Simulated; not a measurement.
# How long does CCSD(T) take for C4H11AlOSi?

C4H11AlOSi (SMILES [SiH3][O][AlH][CH2]C1CC1) has 18 atoms, and is taken here as neutral and with spin multiplicity 1. A run at the CCSD(T)/def2-SVP level (161 basis functions) finished in 42 s, on 4 threads of an Arm Neoverse V2. Every run below took under a minute.

Neighbour distances include: Si–O 1.66 Å, Al–O 1.72 Å, Al–C 1.97 Å, C–C 1.51 to 1.52 Å. Single points, computed with an electronic-structure code. Each one ran with 4 threads of an Arm Neoverse V2.
- MP2 (def2-TZVPP, 393 functions; 15 frozen orbitals): 14 s; energy −764.88634 hartree, correlation energy −1.12293 hartree
- CCSD(T) (def2-SVP, 161 functions; 15 frozen orbitals): 42 s; energy −764.32544 hartree, correlation energy −1.01420 hartree

No ratio is drawn from the two times, since the runs differ in settings.

Another geometry was used too. Neighbour distances include: Si–O 1.64 Å, Al–O 1.67 Å, Al–C 2.01 Å, C–C 1.50 to 1.52 Å. Single point, computed with an electronic-structure code. Settings: def2-SVP (161 functions); no search from other starts. r²SCAN-D4 took 2.6 s on 4 threads of an Arm Neoverse V2. Result: energy −765.70941 hartree.

The CCSD(T)/def2-SVP run was launched with `dft run input.yaml --threads 4 --pin off --max-ram 7830MiB --events-out events.jsonl --progress --plain --runs-dir runs`.

Each time is the wall time of a single run on a host shared with other jobs, which makes it rough. The program was a development build of December 2026, and later builds may differ in speed. Unless noted, its times include a search for a lower state from other starts. The results hold for the settings shown, and need not be converged.
